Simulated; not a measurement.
CAlP at 11 levels of theory: results, times and hardware

CAlP has 3 atoms, and is taken here as neutral and with spin multiplicity 1. A run at the CCSDT(Q)/cc-pVTZ level (98 basis functions) took 9.0 s, on one NVIDIA H100 GPU and 2 threads of an AMD EPYC 7R13 (Zen 3). Every run below took under a minute.

Neighbour distances: C–P 1.55 Å, Al–C 1.98 Å. Single points, computed with an electronic-structure code.

Method    Basis                       Energy (hartree)  Correlation energy (hartree)  Wall time  Hardware                                            Notes
PBE       cc-pVTZ (98 functions)      −621.50903        –                             1.7 s      1 thread, AMD EPYC 7R13 (Zen 3)                     unrestricted
r²SCAN    cc-pVTZ (98 functions)      −621.76813        –                             4.7 s      1 thread, AMD EPYC 7R13 (Zen 3)                     unrestricted
HF        cc-pVTZ (98 functions)      −620.50125        –                             11 s       1 thread, AMD EPYC 7R13 (Zen 3)                     unrestricted
B3LYP     cc-pVTZ (98 functions)      −621.89183        –                             2.2 s      1 thread, AMD EPYC 7R13 (Zen 3)                     unrestricted
PBE0      cc-pVTZ (98 functions)      −621.55480        –                             2.6 s      1 thread, AMD EPYC 7R13 (Zen 3)                     unrestricted
ωB97M-V   cc-pVTZ (98 functions)      −621.81326        –                             6.5 s      1 thread, AMD EPYC 7R13 (Zen 3)                     unrestricted
B2PLYP    cc-pVTZ (98 functions)      −621.58946        –                             8.0 s      1 thread, AMD EPYC 7R13 (Zen 3)                     11 frozen orbitals; unrestricted
RPA@PBE   cc-pVTZ (98 functions)      −621.04482        −0.57428                      4.3 s      1 thread, AMD EPYC 7R13 (Zen 3)                     11 frozen orbitals; unrestricted
CCSD(T)   cc-pVTZ (98 functions)      −620.88028        −0.38337                      2.7 s      1 thread, AMD EPYC 7R13 (Zen 3)                     11 frozen orbitals
CCSD(T)   def2-QZVPP (197 functions)  −620.91063        −0.40255                      22 s       1 thread, Arm Neoverse V1                           11 frozen orbitals
CCSDT(Q)  cc-pVTZ (98 functions)      −620.88298        −0.38608                      9.0 s      1 × NVIDIA H100 + 2 threads, AMD EPYC 7R13 (Zen 3)  11 frozen orbitals
CCSDTQ    cc-pVDZ (50 functions)      −620.79181        −0.32512                      24 s       1 × NVIDIA H100 + 2 threads, AMD EPYC 7R13 (Zen 3)  11 frozen orbitals

No ratio to PBE/cc-pVTZ is drawn for the higher levels, because of different hardware or settings or searches for a lower state. ⟨S²⟩ of the unrestricted determinant reaches 0.56, against 0.00 for a pure spin state. CCSDT(Q)/cc-pVTZ lies 2.70 millihartree below CCSD(T)/cc-pVTZ.

The CCSDT(Q)/cc-pVTZ run was launched with:
    dft run in.yaml --threads 2 --pin off --events-out ev --progress --plain --max-ram 24576MiB --backend cuda --devices 0, --max-vram 18GiB

Times are wall-clock times, each measured once on a host shared with other jobs, which makes it rough. Other jobs may have used the GPU too. The program was a development build of December 2026, and later builds may differ in speed. Unless noted, its times include a search for a lower state from other starts. The results hold for the settings shown, and need not be converged.
